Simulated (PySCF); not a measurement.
# Ge2PH7Se at 2 levels of theory: results, times and hardware

Ge2PH7Se (SMILES [PH2][GeH2][Se][GeH3]) has 11 atoms, and is taken here as neutral and with spin multiplicity 1. An NMR calculation at the PBE0/pcSseg-1 level (182 basis functions) took 29 s in PySCF, on 1 thread of an Arm Neoverse V2.

Neighbour distances: Ge–Se 2.31 to 2.38 Å, Ge–P 2.31 Å, Ge–H 1.50 to 1.52 Å, P–H 1.39 Å. NMR calculations with field gradients, computed with PySCF 2.14.0 (with in-house routines). Settings: density fitting. Each one ran with 1 thread of an Arm Neoverse V2.
- KT3 (6-311G**, 200 functions; also a triplet excitation): 35 s; mean H shielding 28.11 ppm, HOMO–LUMO gap 4.04 eV
- PBE0 (pcSseg-1, 182 functions; also fields on a grid): 29 s; mean H shielding 27.84 ppm, HOMO–LUMO gap 6.02 eV

No cost ratio is given, since the runs differ in settings.

Each time is the wall time of a single run on a host shared with other jobs, which makes it rough. Results belong to these settings; their convergence is not shown here.
